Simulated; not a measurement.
# C2H3GeNa at 2 levels of theory: results, times and hardware

C2H3GeNa has 7 atoms, and is taken here as neutral and with spin multiplicity 1. A run at the r²SCAN-D4/def2-SVP level (90 basis functions) took 2.2 s, on 2 threads of an Arm Neoverse V1. Every run below took under ten seconds.

Neighbour distances include: Na–Ge 2.90 Å, Ge–C 1.95 Å, Na–C 2.69 to 2.70 Å, C–C 1.34 Å. Single points, computed with an electronic-structure code. Each run used 2 threads of an Arm Neoverse V1.

| Method | Basis | Energy (hartree) | Wall time | Notes |
| --- | --- | --- | --- | --- |
| r²SCAN-D4 | def2-SVP (90 functions) | −2316.72704 | 2.2 s | no search from other starts |
| HF | STO-3G (40 functions) | −2287.96052 | 0.18 s |  |

No ratio is drawn from the two times, since the runs differ in settings.

The r²SCAN-D4/def2-SVP run was launched with `dft run input.yaml --threads 2 --pin off --max-ram 4350MiB --events-out events.jsonl --progress --plain --runs-dir runs`.

Each time is the wall time of a single run on a host shared with other jobs, which makes it rough. The program was a development build of December 2026, and later builds may differ in speed. Unless noted, its times include a search for a lower state from other starts. Results belong to these settings; their convergence is not shown here.
